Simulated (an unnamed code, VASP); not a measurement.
# In2AsN at 3 levels of theory: results, times and hardware

The system is a crystal of composition In2AsN. A run at the HSE06 level (4 atoms, 6×6×2 k mesh) needed 40 min in VASP, with 1 MPI rank on an Intel Xeon 6975P-C (Granite Rapids).

Cell: 4 atoms, space group P3m1, edges of 3.886, 3.886 and 6.572 Å, angles of 90°, 90° and 120°, 21.48 Å³ per atom. Single points with forces and stress, run with VASP 6.6.1. Settings: no spin polarisation.

| Method | Basis | k mesh | Gap (eV) | Pressure (GPa) | Largest force (eV/Å) | Wall time | Hardware | Notes |
| --- | --- | --- | --- | --- | --- | --- | --- | --- |
| PBE | PAW (As, In_d, N), 600 eV | 6×6×2 | none | 2.8 | 0.235 | 45 s | 1 MPI rank, Intel Xeon | also fields on a grid |
| r²SCAN | PAW (As, In_d, N), 520 eV | 6×6×4 | none | 0.1 | 0.036 | 3.0 min | 1 MPI rank, Intel Xeon 6975P-C (Granite Rapids) |  |
| HSE06 | PAW (As, In_d, N), 520 eV | 6×6×2 | none | −0.5 | 0.059 | 40 min | 1 MPI rank, Intel Xeon 6975P-C (Granite Rapids) |  |

No ratio to PBE is drawn for r²SCAN or HSE06, since the runs differ in hardware and settings. The times of r²SCAN and HSE06 include a first step with PBE, which took 25 s and 23 s.

Starting cell: 8 atoms, space group P3m1, edges of 3.953, 3.953 and 13.124 Å, angles of 90°, 90° and 120°, 22.19 Å³ per atom. Relaxation of cell and atoms, computed with the unnamed code. Settings: plane waves to 500 eV with PAW; a 6×6×2 k mesh; no spin polarisation; r²SCAN. Result: relaxed volume 21.44 Å³/atom, no gap.

Each step of the HSE06 run was launched with `mpirun -np 1 vasp_std > vasp.out`.

Times are wall-clock times, each measured once on a shared host, where other jobs can slow it. The 6×6×2 mesh is coarse, and a denser one would cost more. Results belong to these settings; their convergence is not shown here.
